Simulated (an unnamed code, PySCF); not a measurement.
The cost of calculations on ZrHOCl3

ZrHOCl3 (SMILES [OH][Zr]([Cl])([Cl])[Cl]) has 6 atoms, and is taken here as neutral and with spin multiplicity 1. A run at the CCSD(T)/def2-TZVPP level (227 basis functions) finished in 4.7 min in the unnamed code, on 4 threads of an Arm Neoverse N1.

Neighbour distances: Zr–Cl 2.34 Å, Zr–O 1.88 Å, O–H 0.95 Å. Single points, computed with the unnamed code. Settings: core potential. Hardware for each run: 4 threads of an Arm Neoverse N1.

Method     Basis                       Energy (hartree)  Correlation energy (hartree)  HOMO–LUMO gap (eV)  Dipole (D)  Wall time  Notes
LDA        def2-TZVPP (227 functions)  −1498.78088       –                             5.12                –           2.0 s
revPBE-D4  def2-TZVPP (227 functions)  −1503.65499       –                             5.21                –           3.3 s
B97M-V     def2-TZVPP (227 functions)  −1503.51736       –                             5.83                –           16 s
r²SCAN-D4  def2-TZVPP (227 functions)  −1503.78666       –                             5.70                2.93        10 s       also forces
BHLYP-D4   def2-TZVPP (227 functions)  −1503.76374       –                             9.57                –           6.5 s
HSE06-D4   def2-TZVPP (227 functions)  −1503.31295       –                             6.58                –           6.5 s
PBE0-D4    def2-TZVPP (227 functions)  −1503.34052       –                             7.36                –           6.0 s
PBE-QIDH   def2-TZVPP (227 functions)  −1503.01934       –                             –                   –           11 s       16 frozen orbitals
MP2        def2-QZVPP (378 functions)  −1502.20979       −1.27985                      –                   –           20 s       16 frozen orbitals
RPA@PBE    def2-TZVPP (227 functions)  −1502.59498       −1.79156                      –                   –           9.0 s      16 frozen orbitals
CCSD(T)    def2-TZVPP (227 functions)  −1502.12461       −1.24082                      –                   –           4.7 min    16 frozen orbitals

With matching settings and hardware, PBE-QIDH/def2-TZVPP took about 5.2 times as long as LDA/def2-TZVPP, RPA@PBE/def2-TZVPP about 4.5 times and CCSD(T)/def2-TZVPP about 140 times. No ratio to LDA/def2-TZVPP is drawn for r²SCAN-D4/def2-TZVPP or MP2/def2-QZVPP, since the runs differ in settings.

Neighbour distances: Zr–Cl 2.34 Å, Zr–O 1.88 Å, O–H 0.95 Å. Single points, run with PySCF 2.14.0. Settings: density fitting; core potential. Hardware for each run: 2 threads of an Intel Xeon Platinum 8375C (Ice Lake).

Method     Basis                       Energy (hartree)  Correlation energy (hartree)  HOMO–LUMO gap (eV)  Dipole (D)  Notes
PBE-D4     def2-TZVPP (227 functions)  −1503.26081       –                             5.18                2.87
r²SCAN-D4  def2-TZVPP (227 functions)  −1503.78694       –                             5.69                2.93
PBE0-D4    def2-TZVPP (227 functions)  −1503.34057       –                             7.36                2.91
B2PLYP     def2-TZVPP (227 functions)  −1503.36439       –                             –                   –           16 frozen orbitals
MP2        def2-TZVPP (227 functions)  −1502.03365       −1.14990                      –                   –           16 frozen orbitals
CCSD(T)    def2-TZVP (188 functions)   −1502.06416       −1.18781                      –                   –           16 frozen orbitals

The CCSD(T)/def2-TZVPP run was launched with:
    dft run in.yaml --threads 4 --pin off --events-out ev --progress --plain --max-ram 10444MiB

Times are wall-clock times, each measured once on a shared host, where other jobs can slow it. The times of the unnamed code are those of a development build of December 2026. Unless noted, its times include a search for a lower state from other starts. Results belong to these settings; their convergence is not shown here.
